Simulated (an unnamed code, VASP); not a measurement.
# The cost of calculations on ThBr4

The system is a crystal of composition ThBr4. A run at the r²SCAN level (10 atoms, 5×5×5 k mesh) needed 43 min in VASP, with 1 MPI rank on an Intel Xeon.

Starting cell: 10 atoms, space group I4_1/amd, edges of 7.699 Å, angles of 106.8°, 106.8° and 115°, 34.88 Å³ per atom. Relaxation at fixed volume, computed with the unnamed code. Settings: plane waves to 420 eV with PAW; a 4×4×4 k mesh; no spin polarisation; PBEsol. Result: gap 3.02 eV.

Another cell: 10 atoms, space group I4_1/amd, edges of 7.494 Å, angles of 106.5°, 106.5° and 115.5°, 32.12 Å³ per atom. Single point with forces and stress, run with VASP 6.6.1. Settings: plane waves to 800 eV with PAW (Br, Th); a 5×5×5 k mesh; no spin polarisation. r²SCAN took 43 min with 1 MPI rank on an Intel Xeon. Result: gap 3.45 eV, pressure 0.7 GPa, largest force 0.099 eV/Å.

The time of r²SCAN includes a first step with PBE, which took 13 min.

Each step of the r²SCAN run was launched with `mpirun -np 1 vasp_std > vasp.out`.

Times are wall-clock times, each measured once on a shared host, where other jobs can slow it. Gaps are read on the k mesh, which can miss the band edges. The results hold for the settings shown, and need not be converged.
